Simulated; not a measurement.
C2H5ClO: results and run times by method

C2H5ClO has 9 atoms, and is taken here as neutral and with spin multiplicity 1. A run at the CCSD(T)/def2-TZVPP level (205 basis functions) took 16 s, on 4 threads of an Intel Xeon 6975P-C (Granite Rapids). Every run below took under a minute.

Neighbour distances include: C–Cl 1.76 Å, C–O 1.77 Å, C–C 1.42 Å, O–H 0.97 to 1.18 Å. The geometry comes from a search for a transition state. Single points, computed with an electronic-structure code. Each one ran with 4 threads of an Intel Xeon 6975P-C (Granite Rapids).

Method     Basis                       Energy (hartree)  Correlation energy (hartree)  HOMO–LUMO gap (eV)  Wall time  Notes
BLYP-D4    def2-TZVPP (205 functions)  −614.56818        –                             –                   0.70 s
PBE-D4     def2-TZVPP (205 functions)  −614.24638        –                             –                   0.70 s
B97M-V     def2-TZVPP (205 functions)  −614.46080        –                             –                   2.2 s
r²SCAN-D4  def2-TZVPP (205 functions)  −614.49334        –                             –                   1.2 s
HF         STO-3G (29 functions)       −605.94410        –                             –                   0.10 s
B3LYP-D4   def2-TZVPP (205 functions)  −614.63553        –                             –                   0.90 s
PBE0-D4    def2-TZVPP (205 functions)  −614.28268        –                             5.80                0.90 s
ωB97M-V    def2-TZVPP (205 functions)  −614.51410        –                             –                   2.2 s
PBE-QIDH   def2-TZVPP (205 functions)  −614.16776        –                             –                   1.9 s      8 frozen orbitals
MP2        def2-QZVPP (391 functions)  −613.82611        −0.87040                      –                   7.0 s      8 frozen orbitals
RPA@PBE    def2-TZVPP (205 functions)  −614.18358        −1.29758                      –                   1.7 s      8 frozen orbitals
CCSD(T)    def2-TZVPP (205 functions)  −613.81205        −0.87645                      –                   16 s       8 frozen orbitals

At the same numerical settings on the same kind of machine, PBE-QIDH/def2-TZVPP took about 0.82 times as long as B97M-V/def2-TZVPP, RPA@PBE/def2-TZVPP about 0.76 times and CCSD(T)/def2-TZVPP about 6.9 times. A ratio under one can come from fewer iterations or a quieter host. No ratio to B97M-V/def2-TZVPP is drawn for B3LYP-D4/def2-TZVPP, PBE0-D4/def2-TZVPP or MP2/def2-QZVPP, because of different settings or a very short run.

The CCSD(T)/def2-TZVPP run was launched with:
    dft run in.yaml --threads 4 --pin off --events-out ev --progress --plain --max-ram 9574MiB

Times are wall-clock times, each measured once on a shared host, where other jobs can slow it. The program was a development build of December 2026, and later builds may differ in speed. Unless noted, its times include a search for a lower state from other starts. Results belong to these settings; their convergence is not shown here.
